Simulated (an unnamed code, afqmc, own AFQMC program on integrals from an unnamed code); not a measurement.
Timings for ScNH2Cl2: PBE and more

ScNH2Cl2 has 6 atoms, and is taken here as neutral and with spin multiplicity 3, which need not be its ground state.

Neighbour distances: Sc–Cl 2.30 Å, Sc–N 1.92 Å, N–H 1.02 Å. The geometry need not be a minimum. Single points, run with the unnamed code. Settings: unrestricted.

Method   Basis                       Energy (hartree)  Correlation energy (hartree)  Wall time  Hardware                                           Notes
PBE      def2-TZVP (162 functions)   −1736.51869       –                             65 s       1 thread, AMD EPYC 7R13 (Zen 3)
r²SCAN   def2-TZVP (162 functions)   −1737.06137       –                             1.9 min    1 thread, AMD EPYC 7R13 (Zen 3)
B3LYP    def2-TZVP (162 functions)   −1737.22829       –                             90 s       1 thread, AMD EPYC 7R13 (Zen 3)
PBE0     def2-TZVP (162 functions)   −1736.62167       –                             33 s       1 thread, AMD EPYC 7R13 (Zen 3)
ωB97M-V  def2-TZVP (162 functions)   −1737.05998       –                             92 s       1 thread, AMD EPYC 7R13 (Zen 3)
B2PLYP   def2-TZVP (162 functions)   −1736.63662       –                             37 s       1 thread, AMD EPYC 7R13 (Zen 3)                    20 frozen orbitals
CCSD(T)  def2-TZVPP (207 functions)  −1735.24034       −0.69243                      20 s       1 × NVIDIA H100 + 1 thread, AMD EPYC 7R13 (Zen 3)  20 frozen orbitals
CCSD(T)  def2-QZVPP (350 functions)  −1735.33728       −0.74777                      54 s       1 × NVIDIA H100 + 1 thread, AMD EPYC 7R13 (Zen 3)  20 frozen orbitals

No ratio to PBE/def2-TZVP is drawn for the higher levels, because of different hardware or settings or searches for a lower state.

The geometry is the same as above. Single point, computed with afqmc (an in-house AFQMC program). Settings: def2-TZVP (162 functions); unrestricted; 24 correlated electrons; integrals made beforehand. AFQMC/CISD (phaseless, with the CISD trial state; statistical error 0.53 millihartree) on one NVIDIA H100 GPU and 2 threads of an AMD EPYC 7R13 (Zen 3). Result: energy −1735.22078 hartree.

The AFQMC/CISD/def2-TZVP run was launched with:
    afqmc ham --method phaseless --trial cisd --walkers 400 --populations 10 --least-time 60 --time-step 0.005 --steps-per-block 50 --equilibration-blocks 40 --max-blocks 4000 --target-error 0.0003 --factor-cut 1e-05 --start spin_pure --seed 2036 --release-times 0.24,0.48,0.8,1.2 --release-step 0.04 --release-every 5 --taylor-order 6

Times are wall-clock times, each measured once on a shared host, where other jobs can slow it. Other jobs may have used the GPU too. The times of the unnamed code are those of a development build of December 2026. Unless noted, its times include a search for a lower state from other starts. The results hold for the settings shown, and need not be converged.
